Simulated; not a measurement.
# How long does CCSD(T) take for CH6F2Si?

CH6F2Si (SMILES FCF.[SiH4]) has 10 atoms, and is taken here as neutral and with spin multiplicity 1. A run at the CCSD(T)/def2-TZVPPD level (267 basis functions) needed 76 s, on 4 threads of an Intel Xeon Platinum 8581C (Emerald Rapids). Every run below took under five minutes.

Neighbour distances: C–F 1.35 Å, Si–H 1.48 to 1.49 Å, C–H 1.09 Å. No bond of normal length joins SiH4 and CH2F2, which come within 2.74 Å. Single points, computed with an electronic-structure code. Hardware for each run: 4 threads of an Intel Xeon Platinum 8581C (Emerald Rapids).

| Method | Basis | Energy (hartree) | Correlation energy (hartree) | HOMO–LUMO gap (eV) | Wall time | Notes |
| --- | --- | --- | --- | --- | --- | --- |
| BLYP-D4 | def2-TZVPPD (267 functions) | −530.94674 | – | – | 1.4 s |  |
| PBE-D4 | def2-TZVPPD (267 functions) | −530.58117 | – | – | 1.2 s |  |
| B97M-V | def2-TZVPPD (267 functions) | −530.83258 | – | – | 3.8 s |  |
| r²SCAN-D4 | def2-TZVPPD (267 functions) | −530.84447 | – | – | 2.0 s |  |
| HF | STO-3G (30 functions) | −522.53345 | – | – | 0.10 s |  |
| B3LYP-D4 | def2-TZVPPD (267 functions) | −531.02215 | – | – | 1.9 s |  |
| PBE0-D4 | def2-TZVPPD (267 functions) | −530.61796 | – | 9.89 | 1.8 s |  |
| ωB97M-V | def2-TZVPPD (267 functions) | −530.87396 | – | – | 4.4 s |  |
| B2PLYP | def2-TZVPPD (267 functions) | −530.71591 | – | – | 3.6 s | 8 frozen orbitals |
| MP2 | def2-QZVPPD (469 functions) | −530.17275 | −0.88589 | – | 12 s | 8 frozen orbitals |
| CCSD(T) | def2-TZVPPD (267 functions) | −530.15471 | −0.88684 | – | 76 s | 8 frozen orbitals |

At the same numerical settings on the same kind of machine, ωB97M-V/def2-TZVPPD took about 3.5 times as long as PBE-D4/def2-TZVPPD, B2PLYP/def2-TZVPPD about 2.8 times and CCSD(T)/def2-TZVPPD about 60 times. No ratio to PBE-D4/def2-TZVPPD is drawn for MP2/def2-QZVPPD, since the runs differ in settings.

The CCSD(T)/def2-TZVPPD run was launched with `dft run in.yaml --threads 4 --pin off --events-out ev --progress --plain --max-ram 9574MiB`.

Times are wall-clock times, each measured once on a host shared with other jobs, which makes it rough. The times of the program are those of a development build of December 2026. Unless noted, its times include a search for a lower state from other starts. The results hold for the settings shown, and need not be converged.
